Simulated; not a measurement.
Timings for CH3AlMgO: HF and r²SCAN

CH3AlMgO (SMILES [OH][Al]1[CH2][Mg]1) has 7 atoms, and is taken here as neutral and with spin multiplicity 1. A run at the r²SCAN-D4/def2-SVP level (79 basis functions) took 2.6 s, on 1 thread of an Arm Neoverse V1.

Neighbour distances include: Mg–Al 2.55 Å, Al–O 1.67 Å, Al–C 1.99 Å, Mg–C 2.21 Å. Single points, computed with an electronic-structure code. Hardware for each run: 1 thread of an Arm Neoverse V1.

Method     Basis                    Energy (hartree)  Wall time  Notes
r²SCAN-D4  def2-SVP (79 functions)  −557.26986        2.6 s      no search from other starts
HF         STO-3G (31 functions)    −548.89718        0.22 s

No ratio is drawn from the two times, since the runs differ in settings.

The r²SCAN-D4/def2-SVP run was launched with:
    dft run input.yaml --threads 1 --pin off --max-ram 2610MiB --events-out events.jsonl --progress --plain --runs-dir runs

Each time is the wall time of a single run on a shared host, where other jobs can slow it. The program was a development build of December 2026, and later builds may differ in speed. Unless noted, its times include a search for a lower state from other starts. The results hold for the settings shown, and need not be converged.
